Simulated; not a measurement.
C4H10CaO: results and run times by method

C4H10CaO has 16 atoms, and is taken here as neutral and with spin multiplicity 1. A run at the r²SCAN-D4/def2-SVP level (144 basis functions) finished in 13 s, on 2 threads of an AMD EPYC (Zen 3). Every run below took under a minute.

Neighbour distances include: Ca–O 1.90 Å, Ca–C 2.66 to 2.70 Å, C–O 1.36 Å, C–C 1.53 to 1.55 Å. Single points, computed with an electronic-structure code. Hardware for each run: 2 threads of an AMD EPYC (Zen 3).

Method     Basis                     Energy (hartree)  Wall time  Notes
r²SCAN-D4  def2-SVP (144 functions)  −910.80991        13 s       no search from other starts
HF         STO-3G (48 functions)     −899.11016        1.9 s

No ratio is drawn from the two times, since the runs differ in settings.

The r²SCAN-D4/def2-SVP run was launched with:
    dft run input.yaml --threads 2 --pin off --max-ram 4350MiB --events-out events.jsonl --progress --plain --runs-dir runs

Each time is the wall time of a single run on a host shared with other jobs, which makes it rough. The times of the program are those of a development build of December 2026. Unless noted, its times include a search for a lower state from other starts. Results belong to these settings; their convergence is not shown here.
